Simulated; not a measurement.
# How long does r²SCAN take for C2H11B2N?

C2H11B2N has 16 atoms, and is taken here as neutral and with spin multiplicity 1. A run at the r²SCAN-D4/def2-SVP level (125 basis functions) needed 2.5 s, on 2 threads of an Arm Neoverse V1. Every run below took under ten seconds.

Neighbour distances include: C–N 1.46 Å, C–C 1.52 Å, B–N 1.55 Å, B–B 1.93 Å. Single points, run with an electronic-structure code. Each run used 2 threads of an Arm Neoverse V1.

| Method | Basis | Energy (hartree) | Wall time | Notes |
| --- | --- | --- | --- | --- |
| r²SCAN-D4 | def2-SVP (125 functions) | −187.05355 | 2.5 s | no search from other starts |
| HF | STO-3G (36 functions) | −183.75439 | 0.20 s |  |

No ratio is drawn from the two times, since the runs differ in settings.

The r²SCAN-D4/def2-SVP run was launched with `dft run input.yaml --threads 2 --pin off --max-ram 4350MiB --events-out events.jsonl --progress --plain --runs-dir runs`.

Times are wall-clock times, each measured once on a host shared with other jobs, which makes it rough. The program was a development build of December 2026, and later builds may differ in speed. Unless noted, its times include a search for a lower state from other starts. The results hold for the settings shown, and need not be converged.
